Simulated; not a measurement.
# C5H3N3O at 3 levels of theory: results, times and hardware

C5H3N3O (SMILES N#Cc1ccnn1C=O) has 12 atoms, and is taken here as neutral and with spin multiplicity 1. A run at the CCSD(T)/def2-SVP level (141 basis functions) finished in 1.7 min, on 2 threads of an Intel Xeon at 2.5 GHz (Skylake/Cascade Lake).

Neighbour distances include: C–O 1.19 Å, N–N 1.34 Å, C–N 1.16 to 1.41 Å, C–C 1.38 to 1.42 Å. Single points, run with an electronic-structure code. Each run used 2 threads of an Intel Xeon at 2.5 GHz (Skylake/Cascade Lake).
- MP2 (def2-TZVPP, 321 functions; 9 frozen orbitals): 45 s; energy −430.99345 hartree, correlation energy −1.58088 hartree
- CCSD(T) (def2-SVP, 141 functions; 9 frozen orbitals): 1.7 min; energy −430.29208 hartree, correlation energy −1.37227 hartree

No cost ratio is given, since the runs differ in settings.

Another geometry was used too. Neighbour distances include: C–O 1.19 Å, N–N 1.34 Å, C–N 1.15 to 1.39 Å, C–C 1.38 to 1.41 Å. Single point, run with an electronic-structure code. Settings: def2-SVP (141 functions); no search from other starts. r²SCAN-D4 took 6.0 s on 2 threads of an Intel Xeon at 2.5 GHz (Skylake/Cascade Lake). Result: energy −431.21148 hartree, HOMO–LUMO gap 4.13 eV.

The CCSD(T)/def2-SVP run was launched with `dft run input.yaml --threads 2 --pin off --max-ram 5220MiB --events-out events.jsonl --progress --plain --runs-dir runs`.

Each time is the wall time of a single run on a shared host, where other jobs can slow it. The times of the program are those of a development build of December 2026. Unless noted, its times include a search for a lower state from other starts. Results belong to these settings; their convergence is not shown here.
